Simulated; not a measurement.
# C63S: results and run times by method

The system is a supercell of composition C63S with a charge of +2 per cell. A run at the HSE06 level (64 atoms, 1×1×1 shifted k mesh) finished in 18 s, on one NVIDIA H100 GPU and 2 threads of an AMD EPYC 7R13 (Zen 3). Every run below took under a minute.

Cell: 64 atoms, edges of 7.108 Å, angles of 90°, 5.61 Å³ per atom. Single point with forces, populations, fields on a grid and analysis of states, run with an electronic-structure code. Settings: plane waves to 420 eV with PAW; a 1×1×1 shifted k mesh; no spin polarisation; symmetry off. HSE06 took 18 s on one NVIDIA H100 GPU and 2 threads of an AMD EPYC 7R13 (Zen 3). Result: largest force 0.128 eV/Å.

At one k point in this cell, the results of HSE06 may be off.

Starting cell: 64 atoms, edges of 7.108 Å, angles of 90°, 5.61 Å³ per atom. Its atoms' positions may differ from those above. Relaxation of the atoms, computed with an electronic-structure code. Further output: populations. Settings: plane waves to 420 eV with PAW; a 1×1×1 shifted k mesh; no spin polarisation; symmetry off. PBEsol took 17 s on one NVIDIA H100 GPU and 2 threads of an AMD EPYC 7R13 (Zen 3). Result: gap 3.95 eV.

The HSE06 run was launched with `dft run in.yaml --threads 2 --pin off --max-ram 30400MiB --runs-dir r --events-out ev --progress --plain --backend cuda --devices 0, --max-vram 18GiB`.

Each time is the wall time of a single run on a host shared with other jobs, which makes it rough. Other jobs may have used the GPU too. The times of the program are those of a development build of December 2026. Gaps lie between the cell's highest filled and lowest empty level on the k mesh. The 1×1×1 mesh is coarse, and a denser one would cost more. The results hold for the settings shown, and need not be converged.
